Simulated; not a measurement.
# What BHLYP and PBE-QIDH cost for C6H12

C6H12 has 18 atoms, and is taken here with a charge of −1 and with spin multiplicity 2. A run at the PBE-QIDH/def2-TZVPP level (354 basis functions) finished in 85 s, on one NVIDIA H100 GPU and 2 threads of an AMD EPYC 7R13 (Zen 3).

Neighbour distances: C–C 1.33 to 1.53 Å, C–H 1.09 to 1.10 Å. Single point with forces, run with an electronic-structure code. Settings: cc-pVDZ (144 functions); unrestricted. BHLYP took 9.0 s on 2 threads of an AMD EPYC 7R13 (Zen 3). Result: energy −235.58877 hartree.

Another geometry was used too. Neighbour distances: C–C 1.34 to 1.51 Å, C–H 1.02 to 1.17 Å. The geometry need not be a minimum. Single point with forces, computed with an electronic-structure code. Settings: def2-TZVPP (354 functions); unrestricted. PBE-QIDH (6 frozen orbitals) took 85 s on one NVIDIA H100 GPU and 2 threads of an AMD EPYC 7R13 (Zen 3). Result: energy −235.49001 hartree.

The PBE-QIDH/def2-TZVPP run was launched with `dft run in.yaml --threads 2 --pin off --events-out ev --progress --plain --max-ram 22528MiB --backend cuda --devices 0, --max-vram 18GiB`.

Times are wall-clock times, each measured once on a host shared with other jobs, which makes it rough. Other jobs may have used the GPU too. The times of the program are those of a development build of December 2026. Unless noted, its times include a search for a lower state from other starts. Results belong to these settings; their convergence is not shown here.
